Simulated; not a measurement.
# Timings for In31O49: PBEsol and HSE06

The system is a supercell of composition In31O49. A run at the HSE06 level (80 atoms, 1×1×1 shifted k mesh) needed 85 s, on one NVIDIA GB300 GPU and 8 threads of an Arm Neoverse V2. Every run below took under five minutes.

Cell: 80 atoms, edges of 10.161 Å, angles of 90°, 13.12 Å³ per atom. Single point with forces, populations and analysis of states, computed with an electronic-structure code. Settings: plane waves to 420 eV with PAW; a 1×1×1 shifted k mesh; spin-polarised; symmetry off. HSE06 took 85 s on one NVIDIA GB300 GPU and 8 threads of an Arm Neoverse V2. Result: gap 1.31 eV, largest force 1.694 eV/Å, net moment 1.00 μB.

The forces show that the atoms are well away from equilibrium.

Starting cell: 80 atoms, edges of 10.161 Å, angles of 90°, 13.12 Å³ per atom. Its atoms' positions may differ from those above. Relaxation of the atoms, run with an electronic-structure code. Further output: populations. Settings: plane waves to 420 eV with PAW; a 1×1×1 shifted k mesh; spin-polarised; symmetry off. PBEsol took 26 s on one NVIDIA GB300 GPU and 8 threads of an Arm Neoverse V2. Result: gap 0.30 eV, net moment 1.00 μB.

The HSE06 run was launched with `dft run in.yaml --threads 8 --pin off --max-ram 118750MiB --runs-dir r --events-out ev --progress --plain --backend cuda --devices 0,`.

Each time is the wall time of a single run on a host shared with other jobs, which makes it rough. Other jobs may have used the GPU too. The times of the program are those of a development build of December 2026. With spin, its times can include a search for a lower state. Gaps lie between the cell's highest filled and lowest empty level on the k mesh. Some runs may not have reached the lowest state. Results belong to these settings; their convergence is not shown here.
